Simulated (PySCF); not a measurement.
# Timings for C5H4FN: ωB97X and PBE0

C5H4FN (SMILES N#CC=C1CC1F) has 11 atoms, and is taken here as neutral and with spin multiplicity 1. An NMR calculation at the PBE0/pcSseg-1 level (139 basis functions) took 13 s in PySCF, on 1 thread of an Arm Neoverse V2. Every run below took under a minute.

Neighbour distances: C–F 1.37 Å, C–N 1.15 Å, C–C 1.32 to 1.51 Å, C–H 1.08 Å. NMR calculations with field gradients, computed with PySCF 2.14.0 (with in-house routines). Settings: pcSseg-1 (139 functions); density fitting. Each run used 1 thread of an Arm Neoverse V2.

| Method | Mean C shielding (ppm) | Mean H shielding (ppm) | HOMO–LUMO gap (eV) | Wall time | Notes |
| --- | --- | --- | --- | --- | --- |
| PBE0 | 93.0 | 27.89 | 6.37 | 13 s | also fields on a grid |
| ωB97X | 96.0 | 28.05 | 10.79 | 13 s |  |

No cost ratio is given, since the runs differ in settings.

Each time is the wall time of a single run on a shared host, where other jobs can slow it. Results belong to these settings; their convergence is not shown here.
